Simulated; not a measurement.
# What PBE and CCSDT(Q) cost for Ge2Cl

Ge2Cl has 3 atoms, and is taken here as neutral and with spin multiplicity 4, which need not be its ground state. A run at the CCSDT(Q)/cc-pVTZ level (120 basis functions) needed 88 s, on one NVIDIA H100 GPU and 2 threads of an AMD EPYC 7R13 (Zen 3). Every run below took under five minutes.

Neighbour distances: Ge–Ge 2.43 Å, Ge–Cl 2.40 Å. Single points, computed with an electronic-structure code.

| Method | Basis | Energy (hartree) | Correlation energy (hartree) | Dipole (D) | Wall time | Hardware | Notes |
| --- | --- | --- | --- | --- | --- | --- | --- |
| PBE | cc-pVTZ (120 functions) | −4613.45005 | – | – | 7.5 s | 1 × NVIDIA H100 + 2 threads, AMD EPYC 7R13 (Zen 3) | unrestricted |
| r²SCAN | cc-pVTZ (120 functions) | −4614.21088 | – | 0.89 | 12 s | 1 × NVIDIA H100 + 2 threads, AMD EPYC 7R13 (Zen 3) | unrestricted; also forces |
| HF | cc-pVTZ (120 functions) | −4610.31620 | – | – | 15 s | 1 thread, AMD EPYC 7R13 (Zen 3) | unrestricted |
| B3LYP | cc-pVTZ (120 functions) | −4614.36492 | – | – | 13 s | 1 × NVIDIA H100 + 2 threads, AMD EPYC 7R13 (Zen 3) | unrestricted |
| HSE06 | cc-pVTZ (120 functions) | −4613.58348 | – | – | 9.0 s | 1 × NVIDIA H100 + 2 threads, AMD EPYC 7R13 (Zen 3) | unrestricted |
| PBE0 | cc-pVTZ (120 functions) | −4613.58910 | – | 1.08 | 12 s | 1 × NVIDIA H100 + 2 threads, AMD EPYC 7R13 (Zen 3) | unrestricted; also forces |
| B2PLYP | cc-pVTZ (120 functions) | −4613.30595 | – | – | 5.5 s | 1 × NVIDIA H100 + 2 threads, AMD EPYC 7R13 (Zen 3) | 33 frozen orbitals; unrestricted |
| MP2 | STO-3G (45 functions) | −4558.06146 | −0.03669 | – | 0.82 s | 1 thread, Arm Neoverse V2 | no frozen orbitals; unrestricted |
| RPA@PBE | cc-pVTZ (120 functions) | −4610.85969 | −0.59651 | – | 10 s | 1 × NVIDIA H100 + 2 threads, AMD EPYC 7R13 (Zen 3) | 33 frozen orbitals; unrestricted |
| SC-NEVPT2(3,10) | cc-pVDZ (72 functions) | −4610.40260 | – | – | 32 s | 1 thread, Arm Neoverse V2 | frozen core; restricted open-shell |
| CCSD(T) | cc-pVTZ (120 functions) | −4610.70085 | −0.38465 | – | 22 s | 1 × NVIDIA H100 + 2 threads, AMD EPYC 7R13 (Zen 3) | 33 frozen orbitals; unrestricted; also forces |
| CCSDT(Q) | cc-pVTZ (120 functions) | −4610.70351 | −0.38731 | – | 88 s | 1 × NVIDIA H100 + 2 threads, AMD EPYC 7R13 (Zen 3) | 33 frozen orbitals; unrestricted |

No ratio to PBE/cc-pVTZ is drawn for the higher levels, because of different hardware or settings or searches for a lower state. CCSDT(Q)/cc-pVTZ lies 2.66 millihartree below CCSD(T)/cc-pVTZ.

The CCSDT(Q)/cc-pVTZ run was launched with `dft run in.yaml --threads 2 --pin off --events-out ev --progress --plain --max-ram 24576MiB --backend cuda --devices 0, --max-vram 18GiB`.

Each time is the wall time of a single run on a shared host, where other jobs can slow it. Other jobs may have used the GPU too. The times of the program are those of a development build of December 2026. Unless noted, its times include a search for a lower state from other starts. The results hold for the settings shown, and need not be converged.
